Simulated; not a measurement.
# Timings for Mg3Sn2N2: PBE and r²SCAN

The system is a crystal of composition Mg3Sn2N2. A run at the r²SCAN level (7 atoms, 12×12×4 k mesh) finished in 45 s, on 1 thread of an Intel Xeon at 2.7 GHz. Every run below took under a minute.

Cell: 7 atoms, space group P-3m1, edges of 3.269, 3.269 and 13.196 Å, angles of 90°, 90° and 120°, 17.44 Å³ per atom. Single points with forces and stress, computed with an electronic-structure code. Settings: no spin polarisation. Hardware for each run: 1 thread of an Intel Xeon at 2.7 GHz.
- PBE (plane waves to 420 eV with PAW; 6×6×2 mesh): 6.8 s; no gap, pressure −0.1 GPa, largest force 0.255 eV/Å
- r²SCAN (plane waves to 500 eV with PAW; 12×12×4 mesh): 45 s; no gap, pressure −2.1 GPa, largest force 0.215 eV/Å

No cost ratio is given, since the runs differ in settings.

The r²SCAN run was launched with `dft run input.yaml --threads 1 --pin off --max-ram 2560MiB --backend cpu --events-out ev --progress --plain --runs-dir out`.

Each time is the wall time of a single run on a host shared with other jobs, which makes it rough. The times of the program are those of a development build of December 2026. The results hold for the settings shown, and need not be converged.
